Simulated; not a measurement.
# Timings for Al33As32: PBEsol and HSE06

The system is a supercell of composition Al33As32 with a charge of +1 per cell. A run at the HSE06 level (65 atoms, 1×1×1 shifted k mesh) needed 22 s, on one NVIDIA GB200 GPU and 8 threads of an Arm Neoverse V2.

Cell: 65 atoms, edges of 11.348 Å, angles of 90°, 22.48 Å³ per atom. Single point with forces, populations and analysis of states, run with an electronic-structure code. Settings: plane waves to 420 eV with PAW; a 1×1×1 shifted k mesh; no spin polarisation; symmetry off. HSE06 took 22 s on one NVIDIA GB200 GPU and 8 threads of an Arm Neoverse V2. Result: gap 1.55 eV, largest force 0.058 eV/Å.

Starting cell: 65 atoms, edges of 11.348 Å, angles of 90°, 22.48 Å³ per atom. Its atoms' positions may differ from those above. Relaxation of the atoms, computed with an electronic-structure code. Further output: populations. Settings: plane waves to 420 eV with PAW; a 1×1×1 shifted k mesh; no spin polarisation; symmetry off. PBEsol took 4.0 s on one NVIDIA GB200 GPU and 8 threads of an Arm Neoverse V2. Result: gap 1.09 eV.

The HSE06 run was launched with `dft run in.yaml --threads 8 --pin off --max-ram 118750MiB --runs-dir r --events-out ev --progress --plain --backend cuda --devices 0, --max-vram 170GiB`.

Each time is the wall time of a single run on a host shared with other jobs, which makes it rough. Other jobs may have used the GPU too. The times of the program are those of a development build of December 2026. Gaps lie between the cell's highest filled and lowest empty level on the k mesh. Results belong to these settings; their convergence is not shown here.
